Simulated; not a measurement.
# How long does r²SCAN take for C2H2BBe?

C2H2BBe (SMILES [BeH][c]1[b+]c1) has 6 atoms, and is taken here with a charge of +1 and with spin multiplicity 1. A run at the r²SCAN-D4/def2-SVP level (61 basis functions) needed 2.4 s, on 1 thread of an Intel Xeon at 2.5 GHz (Skylake/Cascade Lake).

Neighbour distances include: C–C 1.44 Å, B–C 1.42 to 1.46 Å, Be–C 1.75 Å, C–H 1.07 Å. Single points, computed with an electronic-structure code. Each one ran with 1 thread of an Intel Xeon at 2.5 GHz (Skylake/Cascade Lake).
- r²SCAN-D4 (def2-SVP, 61 functions; no search from other starts): 2.4 s; energy −116.36950 hartree
- HF (STO-3G, 22 functions): 0.56 s; energy −114.38211 hartree

No ratio is drawn from the two times, since the runs differ in settings.

The r²SCAN-D4/def2-SVP run was launched with `dft run input.yaml --threads 1 --pin off --max-ram 2610MiB --events-out events.jsonl --progress --plain --runs-dir runs`.

Each time is the wall time of a single run on a host shared with other jobs, which makes it rough. The program was a development build of December 2026, and later builds may differ in speed. Unless noted, its times include a search for a lower state from other starts. The results hold for the settings shown, and need not be converged.
